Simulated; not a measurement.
C7H5PS: results and run times by method

C7H5PS (SMILES C#Cc1ccpcc1S) has 14 atoms, and is taken here as neutral and with spin multiplicity 1. A run at the CCSD(T)/def2-SVP level (159 basis functions) needed 1.9 min, on 2 threads of an Arm Neoverse V1. Every run below took under five minutes.

Neighbour distances include: C–S 1.77 Å, C–P 1.74 Å, C–C 1.22 to 1.43 Å, S–H 1.35 Å. Single points, run with an electronic-structure code. Each run used 2 threads of an Arm Neoverse V1.

Method   Basis                       Energy (hartree)  Correlation energy (hartree)  Wall time  Notes
MP2      def2-TZVPP (371 functions)  −1007.69435       −1.40905                      41 s       17 frozen orbitals
CCSD(T)  def2-SVP (159 functions)    −1006.98866       −1.25447                      1.9 min    17 frozen orbitals

No ratio is drawn from the two times, since the runs differ in settings.

Another geometry was used too. Neighbour distances include: C–S 1.77 Å, C–P 1.73 to 1.74 Å, C–C 1.20 to 1.41 Å, S–H 1.33 Å. Single point, run with an electronic-structure code. Settings: def2-SVP (159 functions); no search from other starts. r²SCAN-D4 took 6.3 s on 2 threads of an Arm Neoverse V1. Result: energy −1008.58239 hartree, HOMO–LUMO gap 3.11 eV.

The CCSD(T)/def2-SVP run was launched with:
    dft run input.yaml --threads 2 --pin off --max-ram 5220MiB --events-out events.jsonl --progress --plain --runs-dir runs

Times are wall-clock times, each measured once on a host shared with other jobs, which makes it rough. The times of the program are those of a development build of December 2026. Unless noted, its times include a search for a lower state from other starts. Results belong to these settings; their convergence is not shown here.
